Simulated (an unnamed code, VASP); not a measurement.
# Timings for BaAlF5: PBE and r²SCAN

The system is a periodic cell of composition BaAlF5. A run at the r²SCAN level (28 atoms, 5×4×2 k mesh) took 1.8 min in the unnamed code, on 1 thread of an Intel Xeon 6975P-C (Granite Rapids). Every run below took under ten minutes.

Cell: 28 atoms, space group P2_12_12_1, edges of 4.875, 5.626 and 13.728 Å, angles of 90°, 13.45 Å³ per atom. Single points with forces and stress, computed with the unnamed code. Settings: no spin polarisation.

| Method | Basis | k mesh | Gap (eV) | Pressure (GPa) | Largest force (eV/Å) | Wall time | Hardware | Notes |
| --- | --- | --- | --- | --- | --- | --- | --- | --- |
| PBE | PAW, 420 eV | 4×4×2 | 7.74 | 3.7 | 0.333 | 30 s | 4 threads, Intel Xeon at 2.5 GHz (Skylake/Cascade Lake) |  |
| r²SCAN | PAW, 500 eV | 5×4×2 | 8.67 | −0.2 | 0.054 | 1.8 min | 1 thread, Intel Xeon 6975P-C (Granite Rapids) | also populations and field gradients |

No cost ratio is given, since the runs differ in hardware and settings.

The cell is the same as above. Single point with forces, stress and field gradients, run with VASP 6.6.1. Settings: plane waves to 580 eV with PAW (Al, Ba_sv, F); a 5×4×2 k mesh; no spin polarisation. r²SCAN result: gap 8.63 eV, pressure 0.1 GPa, largest force 0.019 eV/Å.

The r²SCAN (unnamed code) run was launched with `dft run input.yaml --threads 1 --pin off --max-ram 2560MiB --backend cpu --events-out ev --progress --plain --runs-dir out`.

Times are wall-clock times, each measured once on a shared host, where other jobs can slow it. The unnamed code was a development build of December 2026, and later builds may differ in speed. Gaps are read on the k mesh, which can miss the band edges. Results belong to these settings; their convergence is not shown here.
